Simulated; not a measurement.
# What PBE and r²SCAN cost for Ga23CN24

The system is a supercell of composition Ga23CN24 with a charge of +1 per cell. A run at the r²SCAN level (48 atoms, 4×3×2 k mesh) needed 4.1 min, on 4 threads of an Arm Neoverse V1.

Starting cell: 48 atoms, edges of 6.360, 9.540 and 10.332 Å, angles of 90°, 90° and 120°, 11.31 Å³ per atom. Relaxation of the atoms, computed with an electronic-structure code. Further output: populations, fields on a grid and field gradients. Settings: plane waves to 420 eV with PAW; a 4×3×2 k mesh; no spin polarisation. PBE took 10 min on 4 threads of an Arm Neoverse V1. Result: gap 1.63 eV.

Cell: 48 atoms, edges of 6.360, 9.540 and 10.332 Å, angles of 90°, 90° and 120°, 11.31 Å³ per atom. Its atoms' positions may differ from those above. Single point with forces, stress, populations and field gradients, run with an electronic-structure code. Settings: plane waves to 500 eV with PAW; a 4×3×2 k mesh; no spin polarisation. r²SCAN took 4.1 min on 4 threads of an Arm Neoverse V1. Result: gap 2.00 eV, largest force 0.238 eV/Å.

The r²SCAN run was launched with `dft run input.yaml --threads 4 --pin off --max-ram 8192MiB --backend cpu --events-out ev --progress --plain --runs-dir out`.

Each time is the wall time of a single run on a host shared with other jobs, which makes it rough. The program was a development build of December 2026, and later builds may differ in speed. Gaps lie between the cell's highest filled and lowest empty level on the k mesh. Results belong to these settings; their convergence is not shown here.
